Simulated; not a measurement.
# Timings for Mo2Cl: PBE and r²SCAN

The system is a crystal of composition Mo2Cl. A run at the r²SCAN level (6 atoms, 12×12×4 k mesh) needed 49 s, on 1 thread of an AMD EPYC (Zen 3).

Cell: 6 atoms, space group P-3m1, edges of 3.089, 3.089 and 13.820 Å, angles of 90°, 90° and 120°, 19.03 Å³ per atom. Single points with forces and stress, computed with an electronic-structure code. Settings: a 12×12×4 k mesh; no spin polarisation. Each run used 1 thread of an AMD EPYC (Zen 3).

| Method | Basis | Gap (eV) | Pressure (GPa) | Largest force (eV/Å) | Wall time | Notes |
| --- | --- | --- | --- | --- | --- | --- |
| PBE | PAW, 420 eV | none | 0.0 | 0.003 | 2.2 min | also bands on a path, DOS, Bader charges, populations and fields on a grid |
| r²SCAN | PAW, 500 eV | none | −1.6 | 0.143 | 49 s |  |

No ratio is drawn from the two times, since the runs differ in settings.

The r²SCAN run was launched with `dft run input.yaml --threads 1 --pin off --max-ram 2560MiB --backend cpu --events-out ev --progress --plain --runs-dir out`.

Times are wall-clock times, each measured once on a shared host, where other jobs can slow it. The times of the program are those of a development build of December 2026. Results belong to these settings; their convergence is not shown here.
